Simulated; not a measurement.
# What revPBE and PBE0 cost for AlH4O

AlH4O has 6 atoms, and is taken here as neutral and with spin multiplicity 2. A geometry optimisation at the PBE0-D4/6-31G* level (42 basis functions) took 6.9 s, on 1 thread of an Arm Neoverse V2. Every run below took under ten seconds.

Neighbour distances at the start: Al–O 2.10 Å, Al–H 1.61 Å, O–H 0.97 to 0.99 Å. Geometry optimisation, run with an electronic-structure code. Settings: 6-31G* (42 functions); unrestricted. PBE0-D4 took 6.9 s on 1 thread of an Arm Neoverse V2. Result: energy −319.78517 hartree, dipole 4.81 D.

Neighbour distances at the start: Al–O 2.17 Å, Al–H 1.63 to 1.64 Å, O–H 0.98 to 0.99 Å. Geometry optimisation, computed with an electronic-structure code. Settings: 6-31G* (42 functions); unrestricted. revPBE-D4 took 6.8 s on 1 thread of an Arm Neoverse V1. Result: energy −319.91130 hartree, dipole 4.60 D.

The PBE0-D4 run was launched with `dft run input.yaml --threads 1 --pin off --max-ram 2048MiB --backend cpu --events-out ev --progress --plain --runs-dir out`.

Each time is the wall time of a single run on a host shared with other jobs, which makes it rough. The program was a development build of December 2026, and later builds may differ in speed. Unless noted, its times include a search for a lower state from other starts. The results hold for the settings shown, and need not be converged.
